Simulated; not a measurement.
What LDA and CCSD(T) cost for CH3Cl2F2MoN

CH3Cl2F2MoN (SMILES C[N]=[Mo]([F])([F])([Cl])[Cl]) has 10 atoms, and is taken here as neutral and with spin multiplicity 1. A run at the CCSD(T)/def2-SVP level (138 basis functions) finished in 43 s, on 4 threads of an Arm Neoverse V2.

Neighbour distances include: Mo–Cl 2.29 Å, Mo–F 1.86 Å, Mo–N 1.67 Å, C–N 1.41 Å. Single points, run with an electronic-structure code. Each run used 4 threads of an Arm Neoverse V2.

Method     Basis                       Energy (hartree)  Correlation energy (hartree)  HOMO–LUMO gap (eV)  Dipole (D)  Wall time  Notes
LDA        def2-TZVPP (306 functions)  −1278.19583       –                             2.41                –           2.4 s      core potential
revPBE-D4  def2-TZVPP (306 functions)  −1283.16685       –                             2.47                –           4.1 s      core potential
B97M-V     def2-TZVPP (306 functions)  −1283.02210       –                             2.83                –           19 s       core potential
r²SCAN-D4  def2-TZVPP (306 functions)  −1283.19146       –                             2.73                4.46        10 s       core potential; also forces
HF         cc-pVTZ-DK (307 functions)  −5261.35624       –                             –                   5.16        58 s       also forces
HSE06-D4   def2-TZVPP (306 functions)  −1282.68150       –                             3.66                –           8.0 s      core potential
LC-ωPBE    def2-TZVPP (306 functions)  −1282.89146       –                             9.25                –           5.5 s      core potential
PBE0-D4    def2-TZVPP (306 functions)  −1282.71043       –                             4.43                –           7.5 s      core potential
B2PLYP     def2-TZVPP (306 functions)  −1282.80528       –                             –                   –           19 s       14 frozen orbitals; core potential
MP2        def2-TZVPP (306 functions)  −1281.62301       −1.88653                      –                   –           10 s       14 frozen orbitals; core potential
RPA@PBE    def2-TZVPP (306 functions)  −1282.38716       −2.77506                      –                   –           13 s       14 frozen orbitals; core potential
CCSD(T)    def2-SVP (138 functions)    −1280.46190       −1.43818                      –                   –           43 s       14 frozen orbitals; core potential

At the same numerical settings on the same kind of machine, B2PLYP/def2-TZVPP took about 7.9 times as long as LDA/def2-TZVPP, MP2/def2-TZVPP about 4.2 times and RPA@PBE/def2-TZVPP about 5.4 times. No ratio to LDA/def2-TZVPP is drawn for r²SCAN-D4/def2-TZVPP or CCSD(T)/def2-SVP, since the runs differ in settings.

The CCSD(T)/def2-SVP run was launched with:
    dft run in.yaml --threads 4 --pin off --events-out ev --progress --plain --max-ram 11315MiB

Times are wall-clock times, each measured once on a shared host, where other jobs can slow it. The program was a development build of December 2026, and later builds may differ in speed. Unless noted, its times include a search for a lower state from other starts. The results hold for the settings shown, and need not be converged.
